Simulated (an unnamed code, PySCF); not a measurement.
# What r²SCAN and CCSD(T) cost for C5H7N3O

C5H7N3O (SMILES CC(=O)c1cn(C)nn1) has 16 atoms, and is taken here as neutral and with spin multiplicity 1. A run at the CCSD(T)/def2-SVP level (161 basis functions) finished in 71 s in the unnamed code, on 4 threads of an Arm Neoverse V2.

Neighbour distances include: C–O 1.21 Å, N–N 1.29 to 1.34 Å, C–N 1.34 to 1.44 Å, C–C 1.38 to 1.50 Å. Single points, run with the unnamed code. Each run used 4 threads of an Arm Neoverse V2.
- MP2 (def2-TZVPP, 377 functions; 9 frozen orbitals): 13 s; energy −433.38712 hartree, correlation energy −1.64187 hartree
- CCSD(T) (def2-SVP, 161 functions; 9 frozen orbitals): 71 s; energy −432.68738 hartree, correlation energy −1.43617 hartree

No ratio is drawn from the two times, since the runs differ in settings.

Another geometry was used too. Neighbour distances include: C–O 1.21 Å, N–N 1.27 to 1.33 Å, C–N 1.34 to 1.43 Å, C–C 1.39 to 1.50 Å. NMR calculation, run with PySCF 2.14.0 (with in-house routines). Settings: 6-311G** (204 functions); density fitting; WP04. Result: mean C shielding 70.0 ppm, mean H shielding 28.39 ppm, HOMO–LUMO gap 4.94 eV.

Another geometry was used too. Neighbour distances include: C–O 1.21 Å, N–N 1.27 to 1.34 Å, C–N 1.34 to 1.43 Å, C–C 1.39 to 1.51 Å. Single point, run with the unnamed code. Settings: def2-SVP (161 functions); no search from other starts. r²SCAN-D4 took 2.3 s on 4 threads of an Arm Neoverse V2. Result: energy −433.62326 hartree.

The CCSD(T)/def2-SVP run was launched with `dft run input.yaml --threads 4 --pin off --max-ram 7830MiB --events-out events.jsonl --progress --plain --runs-dir runs`.

Times are wall-clock times, each measured once on a host shared with other jobs, which makes it rough. The unnamed code was a development build of December 2026, and later builds may differ in speed. Unless noted, its times include a search for a lower state from other starts. Results belong to these settings; their convergence is not shown here.
